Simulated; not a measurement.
# How long does RPA@PBE take for SnP2H6Cl4?

SnP2H6Cl4 has 13 atoms, and is taken here as neutral and with spin multiplicity 1. A run at the RPA@PBE/def2-TZVP level (308 basis functions) took 14 s, on 4 threads of an Arm Neoverse V2, building on an earlier run. Every run below took under a minute.

Neighbour distances: Sn–Cl 2.41 to 2.42 Å, Sn–P 2.70 Å, P–H 1.42 Å. Single points, run with an electronic-structure code. Settings: no search from other starts. Hardware for each run: 4 threads of an Arm Neoverse V2.

| Method | Basis | Energy (hartree) | Correlation energy (hartree) | HOMO–LUMO gap (eV) | Dipole (D) | Wall time | Notes |
| --- | --- | --- | --- | --- | --- | --- | --- |
| PBE-D4 | def2-TZVP (308 functions) | −2740.57894 | – | 2.88 | 0.52 | 6.5 s | core potential; started from an earlier run; also forces |
| revPBE-D4 | def2-TZVP (308 functions) | −2741.25856 | – | 2.93 | – | 5.5 s | core potential; started from an earlier run |
| r²SCAN-D4 | def2-TZVP (308 functions) | −2741.55958 | – | 3.34 | – | 12 s | core potential; started from an earlier run |
| HF | STO-3G (87 functions) | −8459.22582 | – | 14.57 | – | 0.70 s |  |
| PBE0-D4 | def2-TZVP (308 functions) | −2740.79895 | – | 5.05 | – | 15 s | core potential; started from an earlier run |
| r²SCAN0-D4 | def2-TZVP (308 functions) | −2741.50851 | – | 5.34 | – | 19 s | core potential; started from an earlier run |
| ωB97M-V | def2-TZVP (308 functions) | −2741.44544 | – | 9.16 | – | 31 s | core potential; started from an earlier run |
| MP2 | def2-TZVP (308 functions) | −2737.92984 | −1.38587 | – | – | 11 s | 34 frozen orbitals; core potential; started from an earlier run |
| RPA@PBE | def2-TZVP (308 functions) | −2738.70785 | −2.27919 | – | – | 14 s | 34 frozen orbitals; core potential; started from an earlier run |

No ratio to PBE-D4/def2-TZVP is drawn for the higher levels, since the runs differ in settings.

The RPA@PBE/def2-TZVP run was launched with `dft run in.yaml --threads 4 --pin off --events-out ev --progress --plain --max-ram 4787MiB`.

Times are wall-clock times, each measured once on a host shared with other jobs, which makes it rough. The times of the program are those of a development build of December 2026. The results hold for the settings shown, and need not be converged.
